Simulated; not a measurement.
# C2H9BSi3: results and run times by method

C2H9BSi3 (SMILES B[SiH2][SiH2][SiH2]C#C) has 15 atoms, and is taken here as neutral and with spin multiplicity 1. A run at the r²SCAN-D4/def2-SVP level (141 basis functions) finished in 10 s, on 2 threads of an Intel Xeon at 2.5 GHz (Skylake/Cascade Lake). Every run below took under a minute.

Neighbour distances include: Si–Si 2.32 to 2.34 Å, Si–C 1.85 Å, B–Si 1.93 Å, C–C 1.20 Å. Single points, run with an electronic-structure code. Hardware for each run: 2 threads of an Intel Xeon at 2.5 GHz (Skylake/Cascade Lake).

| Method | Basis | Energy (hartree) | HOMO–LUMO gap (eV) | Wall time | Notes |
| --- | --- | --- | --- | --- | --- |
| r²SCAN-D4 | def2-SVP (141 functions) | −974.33881 | 3.87 | 10 s | no search from other starts |
| HF | STO-3G (51 functions) | −961.16526 | – | 2.3 s |  |

No ratio is drawn from the two times, since the runs differ in settings.

The r²SCAN-D4/def2-SVP run was launched with `dft run input.yaml --threads 2 --pin off --max-ram 5220MiB --events-out events.jsonl --progress --plain --runs-dir runs`.

Times are wall-clock times, each measured once on a shared host, where other jobs can slow it. The times of the program are those of a development build of December 2026. Unless noted, its times include a search for a lower state from other starts. The results hold for the settings shown, and need not be converged.
